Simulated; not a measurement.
# CH2AlClF at 6 levels of theory: results, times and hardware

CH2AlClF has 6 atoms, and is taken here with a charge of −1 and with spin multiplicity 1. A run at the CCSD(T)/def2-TZVPPD level (210 basis functions) finished in 1.7 min, on 2 threads of an Arm Neoverse V2.

Neighbour distances: Al–Cl 2.06 Å, Al–C 1.79 Å, C–H 1.09 Å. No bond of normal length joins CH2AlCl and F, which come within 2.46 Å. Single points, run with an electronic-structure code. Settings: def2-TZVPPD (210 functions). Hardware for each run: 2 threads of an Arm Neoverse V2.

| Method | Energy (hartree) | Correlation energy (hartree) | HOMO–LUMO gap (eV) | Wall time | Notes |
| --- | --- | --- | --- | --- | --- |
| PBE-D4 | −841.41307 | – | – | 2.7 s |  |
| r²SCAN-D4 | −841.74850 | – | – | 6.5 s |  |
| B3LYP-D4 | −841.92227 | – | – | 4.4 s |  |
| PBE0-D4 | −841.45838 | – | 3.26 | 4.3 s |  |
| ωB97M-V | −841.78437 | – | – | 13 s |  |
| CCSD(T) | −840.70688 | −0.78049 | – | 1.7 min | 12 frozen orbitals |

On like hardware and at like settings, r²SCAN-D4 took about 2.4 times as long as PBE-D4, ωB97M-V about 4.6 times and CCSD(T) about 37 times.

The CCSD(T) run was launched with `dft run in.yaml --threads 2 --pin off --events-out ev --progress --plain --max-ram 4352MiB`.

Times are wall-clock times, each measured once on a shared host, where other jobs can slow it. The program was a development build of December 2026, and later builds may differ in speed. Unless noted, its times include a search for a lower state from other starts. The results hold for the settings shown, and need not be converged.
